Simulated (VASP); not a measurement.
# How long does r²SCAN take for LaCdSn?

The system is a periodic cell of composition LaCdSn. A run at the r²SCAN level (6 atoms, 4×4×3 shifted k mesh) needed 12 min in VASP, with 1 MPI rank on an Intel Xeon Platinum 8488C (Sapphire Rapids).

Cell: 6 atoms, space group P1, edges of 4.621, 4.623 and 8.548 Å, angles of 74.3°, 74.5° and 90.1°, 28.14 Å³ per atom. Single points with forces and stress, computed with VASP 6.6.1. Settings: a 4×4×3 shifted k mesh; no spin polarisation.
- RPBE (plane waves to 500 eV with PAW (Cd, La, Sn_d)): 2.6 min with 1 MPI rank on an AMD EPYC 9R14 (Zen 4); no gap, pressure 9.0 GPa, largest force 2.539 eV/Å
- r²SCAN (plane waves to 520 eV with PAW (Cd, La, Sn_d)): 12 min with 1 MPI rank on an Intel Xeon Platinum 8488C (Sapphire Rapids); no gap, pressure 6.5 GPa, largest force 2.600 eV/Å

No cost ratio is given, since the runs differ in hardware and settings. The forces show that the atoms are well away from equilibrium. The time of r²SCAN includes a first step with PBE, which took 1.9 min.

Each step of the r²SCAN run was launched with `mpirun -np 1 vasp_std > vasp.out`.

Times are wall-clock times, each measured once on a host shared with other jobs, which makes it rough. The results hold for the settings shown, and need not be converged.
